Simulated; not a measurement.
# C2H5AlMg: results and run times by method

C2H5AlMg has 9 atoms, and is taken here as neutral and with spin multiplicity 1. A run at the r²SCAN-D4/def2-SVP level (89 basis functions) finished in 2.2 s, on 2 threads of an Arm Neoverse V1. Every run below took under ten seconds.

Neighbour distances include: Al–C 1.94 Å, Mg–C 2.38 Å, C–C 1.38 Å, Al–H 1.56 to 1.60 Å. Single points, run with an electronic-structure code. Each run used 2 threads of an Arm Neoverse V1.
- r²SCAN-D4 (def2-SVP, 89 functions; no search from other starts): 2.2 s; energy −521.32396 hartree
- HF (STO-3G, 33 functions): 0.14 s; energy −513.64796 hartree

No ratio is drawn from the two times, since the runs differ in settings.

The r²SCAN-D4/def2-SVP run was launched with `dft run input.yaml --threads 2 --pin off --max-ram 4350MiB --events-out events.jsonl --progress --plain --runs-dir runs`.

Times are wall-clock times, each measured once on a shared host, where other jobs can slow it. The program was a development build of December 2026, and later builds may differ in speed. Unless noted, its times include a search for a lower state from other starts. Results belong to these settings; their convergence is not shown here.
